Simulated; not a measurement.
# InSiNH2F2 at 2 levels of theory: results, times and hardware

InSiNH2F2 (SMILES F[SiH](F)[NH][In]) has 7 atoms, and is taken here as neutral and with spin multiplicity 3, which need not be its ground state. A run at the PBE0/def2-TZVPD level (234 basis functions) took 2.0 min, on 1 thread of an Arm Neoverse V2. Every run below took under five minutes.

Neighbour distances include: In–N 2.17 Å, Si–F 1.62 to 1.64 Å, Si–N 1.68 Å, Si–H 1.48 Å. Single point, computed with an electronic-structure code. Settings: def2-TZVPD (234 functions); unrestricted; core potential. PBE0 took 2.0 min on 1 thread of an Arm Neoverse V2. Result: energy −735.10098 hartree.

Another geometry was used too. Neighbour distances include: In–N 2.26 Å, Si–F 1.61 to 1.67 Å, Si–N 1.67 Å, Si–H 1.44 Å. Single point, run with an electronic-structure code. Settings: def2-SVP (96 functions); unrestricted; no search from other starts; core potential. r²SCAN-D4 took 11 s on 1 thread of an Arm Neoverse V2. Result: energy −734.96301 hartree.

The PBE0/def2-TZVPD run was launched with `dft run input.yaml --threads 1 --pin off --max-ram 2610MiB --events-out events.jsonl --progress --plain --runs-dir runs`.

Times are wall-clock times, each measured once on a host shared with other jobs, which makes it rough. The times of the program are those of a development build of December 2026. Unless noted, its times include a search for a lower state from other starts. Results belong to these settings; their convergence is not shown here.
